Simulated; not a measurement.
SiHSe2F at 2 levels of theory: results, times and hardware

SiHSe2F (SMILES F[Si]#[Se][SeH]) has 5 atoms, and is taken here as neutral and with spin multiplicity 1. A run at the r²SCAN-D4/def2-SVP level (101 basis functions) finished in 6.0 s, on 1 thread of an Intel Xeon at 2.5 GHz (Skylake/Cascade Lake). Every run below took under ten seconds.

Neighbour distances: Se–Se 2.32 Å, Si–Se 2.32 Å, Si–F 1.62 Å, Se–H 1.46 Å. Single points, computed with an electronic-structure code. Hardware for each run: 1 thread of an Intel Xeon at 2.5 GHz (Skylake/Cascade Lake).

Method     Basis                     Energy (hartree)  Wall time  Notes
r²SCAN-D4  def2-SVP (101 functions)  −5192.26844       6.0 s      no search from other starts
HF         STO-3G (51 functions)     −5131.37197       1.9 s

No ratio is drawn from the two times, since the runs differ in settings.

The r²SCAN-D4/def2-SVP run was launched with:
    dft run input.yaml --threads 1 --pin off --max-ram 2610MiB --events-out events.jsonl --progress --plain --runs-dir runs

Times are wall-clock times, each measured once on a host shared with other jobs, which makes it rough. The times of the program are those of a development build of December 2026. Unless noted, its times include a search for a lower state from other starts. Results belong to these settings; their convergence is not shown here.
